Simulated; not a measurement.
What PBE and CCSD(T) cost for BSiH4I

BSiH4I (SMILES B[SiH2]I) has 7 atoms, and is taken here as neutral and with spin multiplicity 1. A run at the CCSD(T)/def2-TZVPP level (179 basis functions) took 65 s, on 2 threads of an Arm Neoverse V2. Every run below took under five minutes.

Neighbour distances: Si–I 2.45 Å, B–Si 2.01 Å, Si–H 1.49 Å, B–H 1.19 to 1.20 Å. Single points, run with an electronic-structure code. Settings: def2-TZVPP (179 functions); core potential. Each one ran with 2 threads of an Arm Neoverse V2.

Method     Energy (hartree)  Correlation energy (hartree)  HOMO–LUMO gap (eV)  Wall time  Notes
PBE-D4     −614.25279        –                             –                   2.0 s
r²SCAN-D4  −614.53393        –                             –                   4.1 s
B3LYP-D4   −614.60049        –                             –                   2.5 s
PBE0-D4    −614.32004        –                             4.66                2.8 s
ωB97M-V    −614.39979        –                             –                   9.5 s
CCSD(T)    −613.37405        −0.74362                      –                   65 s       10 frozen orbitals

On like hardware and at like settings, r²SCAN-D4 took about 2.0 times as long as PBE-D4, ωB97M-V about 4.8 times and CCSD(T) about 32 times.

The CCSD(T) run was launched with:
    dft run in.yaml --threads 2 --pin off --events-out ev --progress --plain --max-ram 4352MiB

Times are wall-clock times, each measured once on a shared host, where other jobs can slow it. The times of the program are those of a development build of December 2026. Unless noted, its times include a search for a lower state from other starts. The results hold for the settings shown, and need not be converged.
